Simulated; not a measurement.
# How long does B2PLYP take for MgBe?

MgBe has 2 atoms, and is taken here with a charge of +1 and with spin multiplicity 4, which need not be its ground state. A run at the B2PLYP/def2-QZVPP level (99 basis functions) took 8.5 s, on 1 thread of an Arm Neoverse V2.

Neighbour distances: Mg–Be 2.63 Å. Single points, run with an electronic-structure code. Settings: def2-QZVPP (99 functions); unrestricted. Each run used 1 thread of an Arm Neoverse V2.

| Method | Energy (hartree) | Wall time | Notes |
| --- | --- | --- | --- |
| BLYP | −214.38440 | 6.5 s |  |
| PBE | −214.22960 | 5.5 s |  |
| B97M-V | −214.35619 | 25 s |  |
| r²SCAN | −214.35617 | 11 s |  |
| HF | −213.88702 | 1.9 s |  |
| B3LYP | −214.40430 | 11 s |  |
| PBE0 | −214.25304 | 6.0 s |  |
| ωB97M-V | −214.34648 | 14 s |  |
| B2PLYP | −214.24591 | 8.5 s | 6 frozen orbitals |

No ratio to PBE is drawn for the higher levels, because of searches for a lower state.

The B2PLYP run was launched with `dft run in.yaml --threads 1 --pin off --events-out ev --progress --plain --max-ram 2393MiB`.

Times are wall-clock times, each measured once on a shared host, where other jobs can slow it. The times of the program are those of a development build of December 2026. Unless noted, its times include a search for a lower state from other starts. The results hold for the settings shown, and need not be converged.
